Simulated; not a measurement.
# Zn2TeS: results and run times by method

The system is a crystal of composition Zn2TeS. A run at the G₀W₀@HSE06 level (4 atoms, 6×6×2 k mesh) needed 14 min, on 2 threads of an Arm Neoverse V1.

Cell: 4 atoms, space group P3m1, edges of 4.070, 4.070 and 6.685 Å, angles of 90°, 90° and 120°, 23.97 Å³ per atom. Single points, run with an electronic-structure code. Settings: no spin polarisation.

| Method | Basis | k mesh | Gap (eV) | Pressure (GPa) | Largest force (eV/Å) | Wall time | Hardware | Notes |
| --- | --- | --- | --- | --- | --- | --- | --- | --- |
| PBE | PAW, 420 eV | 6×6×4 | 0.31 | 1.8 | 0.052 | 2.5 s | 4 threads, Arm Neoverse V1 | also forces and stress |
| r²SCAN | PAW, 500 eV | 6×6×4 | 0.75 | 0.0 | 0.002 | 8.1 s | 2 threads, Arm Neoverse V2 | also forces and stress |
| HSE06 | PAW, 420 eV | 6×6×2 | 1.23 | 1.0 | 0.054 | 1.7 min | 4 threads, Arm Neoverse N1 | also forces, stress and bands on a path |
| G₀W₀@HSE06 | PAW, 420 eV | 6×6×2 | 1.69 | – | – | 14 min | 2 threads, Arm Neoverse V1 | 360 empty bands; screening to 140 eV; contour deformation |

No ratio to PBE is drawn for r²SCAN, HSE06 or G₀W₀@HSE06, since the runs differ in hardware and settings. The 1.69 eV of G₀W₀@HSE06 is a quasiparticle gap; its starting point has 1.23 eV.

The G₀W₀@HSE06 run was launched with `dft run input.yaml --threads 2 --pin off --max-ram 3686MiB --backend cpu --events-out ev --progress --plain --runs-dir out`.

Times are wall-clock times, each measured once on a host shared with other jobs, which makes it rough. The times of the program are those of a development build of December 2026. Gaps are read on the k mesh, which can miss the band edges. The results hold for the settings shown, and need not be converged.
